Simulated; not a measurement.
# Timings for C2H6AlCl3S: PBE, CCSD(T) and more

C2H6AlCl3S has 13 atoms, and is taken here with a charge of +1 and with spin multiplicity 2. A run at the CCSD(T)/def2-SVP level (148 basis functions) finished in 33 s, on one NVIDIA H100 GPU and 2 threads of an AMD EPYC 7R13 (Zen 3), building on an earlier run. Every run below took under a minute.

Neighbour distances: Al–Cl 2.13 to 2.14 Å, Al–S 2.42 Å, C–S 1.82 Å, C–H 1.11 Å. Single points, computed with an electronic-structure code. Settings: unrestricted; no search from other starts. Hardware for each run: one NVIDIA H100 GPU and 2 threads of an AMD EPYC 7R13 (Zen 3).

| Method | Basis | Energy (hartree) | Correlation energy (hartree) | Wall time | Notes |
| --- | --- | --- | --- | --- | --- |
| PBE-D4 | def2-TZVP (283 functions) | −2100.06082 | – | 12 s | started from an earlier run |
| B3LYP-D4 | def2-TZVP (283 functions) | −2101.12605 | – | 11 s | started from an earlier run |
| PBE0-D4 | def2-TZVP (283 functions) | −2100.22225 | – | 18 s |  |
| CCSD(T) | def2-SVP (148 functions) | −2097.34239 | −0.98104 | 33 s | 27 frozen orbitals; started from an earlier run |

No ratio to PBE-D4/def2-TZVP is drawn for B3LYP-D4/def2-TZVP, PBE0-D4/def2-TZVP or CCSD(T)/def2-SVP, because of different settings or a start from an earlier run.

The CCSD(T)/def2-SVP run was launched with `dft run in.yaml --threads 2 --pin off --events-out ev --progress --plain --max-ram 32768MiB --backend cuda --devices 0, --max-vram 18GiB`.

Each time is the wall time of a single run on a host shared with other jobs, which makes it rough. Other jobs may have used the GPU too. The times of the program are those of a development build of December 2026. The results hold for the settings shown, and need not be converged.
